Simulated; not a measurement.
# BGeSiH2: results and run times by method

BGeSiH2 (SMILES [BH]1[SiH]=[Ge]1) has 5 atoms, and is taken here as neutral and with spin multiplicity 2. A run at the CCSD(T)/def2-SVP level (74 basis functions) finished in 12 s, on 1 thread of an Intel Xeon Platinum 8488C (Sapphire Rapids). Every run below took under a minute.

Neighbour distances include: Ge–Si 2.27 Å, B–Ge 2.07 Å, B–Si 1.97 Å, Si–H 1.51 Å. Single points, computed with an electronic-structure code. Settings: unrestricted. Hardware for each run: 1 thread of an Intel Xeon Platinum 8488C (Sapphire Rapids).
- PBE0 (def2-TZVPD, 152 functions; also forces): 16 s; energy −2392.05260 hartree, dipole 0.65 D
- MP2 (def2-TZVPP, 149 functions; 15 frozen orbitals): 19 s; energy −2390.50104 hartree, correlation energy −0.44072 hartree
- CCSD(T) (def2-SVP, 74 functions; 15 frozen orbitals): 12 s; energy −2390.09572 hartree, correlation energy −0.42783 hartree

No ratio to PBE0/def2-TZVPD is drawn for MP2/def2-TZVPP or CCSD(T)/def2-SVP, since the runs differ in settings.

Another geometry was used too. Neighbour distances include: Ge–Si 2.27 Å, B–Ge 1.97 Å, B–Si 1.92 Å, Si–H 1.48 Å. Single point, run with an electronic-structure code. Settings: def2-SVP (74 functions); unrestricted; no search from other starts. r²SCAN-D4 took 3.6 s on 1 thread of an Intel Xeon Platinum 8488C (Sapphire Rapids). Result: energy −2392.03534 hartree.

The CCSD(T)/def2-SVP run was launched with `dft run input.yaml --threads 1 --pin off --max-ram 2610MiB --events-out events.jsonl --progress --plain --runs-dir runs`.

Each time is the wall time of a single run on a shared host, where other jobs can slow it. The times of the program are those of a development build of December 2026. Unless noted, its times include a search for a lower state from other starts. The results hold for the settings shown, and need not be converged.
